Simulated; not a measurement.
# The cost of calculations on TiH2O3

TiH2O3 has 6 atoms, and is taken here as neutral and with spin multiplicity 1. A run at the CCSD(T)/def2-TZVPP level (185 basis functions) took 48 s, on 4 threads of an Arm Neoverse V2, building on an earlier run.

Neighbour distances: Ti–O 1.58 to 2.05 Å, O–O 1.44 Å, Ti–H 1.74 Å, O–H 0.97 Å. Single points, computed with an electronic-structure code. Settings: no search from other starts; started from an earlier run. Each run used 4 threads of an Arm Neoverse V2.
- LDA (def2-TZVP, 150 functions): 0.65 s; energy −1072.80099 hartree, HOMO–LUMO gap 2.67 eV
- PBE-D4 (def2-TZVP, 150 functions; also forces): 1.2 s; energy −1075.99403 hartree, HOMO–LUMO gap 2.89 eV, dipole 3.55 D
- r²SCAN-D4 (def2-TZVP, 150 functions): 2.0 s; energy −1076.29364 hartree, HOMO–LUMO gap 3.43 eV
- PBE0-D4 (def2-TZVP, 150 functions): 1.5 s; energy −1075.97513 hartree, HOMO–LUMO gap 5.42 eV
- ωB97M-V (def2-TZVP, 150 functions): 4.4 s; energy −1076.28959 hartree, HOMO–LUMO gap 9.82 eV
- CCSD(T) (def2-TZVPP, 185 functions; 8 frozen orbitals): 48 s; energy −1075.41900 hartree, correlation energy −1.22132 hartree

No ratio to PBE-D4/def2-TZVP is drawn for the higher levels, since the runs differ in settings.

The CCSD(T)/def2-TZVPP run was launched with `dft run in.yaml --threads 4 --pin off --events-out ev --progress --plain --max-ram 3916MiB`.

Times are wall-clock times, each measured once on a shared host, where other jobs can slow it. The program was a development build of December 2026, and later builds may differ in speed. The results hold for the settings shown, and need not be converged.
